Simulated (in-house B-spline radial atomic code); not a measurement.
The plutonium ion Pu¹⁵⁺; electrons: [Ne] 3s1 3p6 3d10 4s2 4p6 4d10 4f14 5s2 5p6 5d10 6s2. Method: Dirac-Hartree-Fock, average of configuration, Fermi nucleus, basis-set limit; computed with an in-house B-spline radial code.

```
Z = 94
electrons = 79.0
configuration = 1s2 2s2 2p6 3s1 3p6 3d10 4s2 4p6 4d10 4f14 5s2 5p6 5d10 6s2
hamiltonian = dirac
method = hf
spin_polarised = False
nucleus = fermi
rms_radius = 5.8948
mass_number = 244
atomic_mass = 244.064204401
speed_of_light = 137.035999084
```

Wanted: the large and small radial components of the 3s1/2 spinor.

The spinor has κ = −1: the large component has l = 0 and 2 radial nodes, the small one has l = 1. The small component carries 1.1 % of the norm; ⟨r⟩ = 0.142 bohr and the eigenvalue is −6368 eV.

[The picture that belongs here is missing.]

Time and hardware: the calculation behind this took 0.85 s on one thread (processor not recorded).
